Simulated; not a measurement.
# How long does CCSD(T) take for GaSiN2H?

GaSiN2H has 5 atoms, and is taken here as neutral and with spin multiplicity 1. A run at the CCSD(T)/def2-TZVP level (153 basis functions) took 26 s, on 1 thread of an Intel Xeon 6975P-C (Granite Rapids).

Neighbour distances: Ga–N 2.03 to 2.19 Å, Si–N 1.70 to 1.85 Å, N–N 1.63 Å, N–H 1.03 Å. Single points, computed with an electronic-structure code. Each run used 1 thread of an Intel Xeon 6975P-C (Granite Rapids).
- PBE0 (def2-TZVPD, 180 functions; also forces): 6.0 s; energy −2323.96244 hartree, HOMO–LUMO gap 4.81 eV, dipole 0.90 D
- CCSD(T) (def2-TZVP, 153 functions; 16 frozen orbitals): 26 s; energy −2322.41547 hartree, correlation energy −0.75939 hartree

No ratio is drawn from the two times, since the runs differ in settings.

Another geometry was used too. Neighbour distances: Ga–N 1.99 to 2.12 Å, Si–N 1.68 to 1.82 Å, N–N 1.53 Å, N–H 1.02 Å. Single point, run with an electronic-structure code. Settings: def2-SVP (83 functions); no search from other starts. r²SCAN-D4 took 1.4 s on 1 thread of an Intel Xeon 6975P-C (Granite Rapids). Result: energy −2323.88324 hartree, HOMO–LUMO gap 3.40 eV.

The CCSD(T)/def2-TZVP run was launched with `dft run input.yaml --threads 1 --pin off --max-ram 2610MiB --events-out events.jsonl --progress --plain --runs-dir runs`.

Each time is the wall time of a single run on a shared host, where other jobs can slow it. The times of the program are those of a development build of December 2026. Unless noted, its times include a search for a lower state from other starts. Results belong to these settings; their convergence is not shown here.
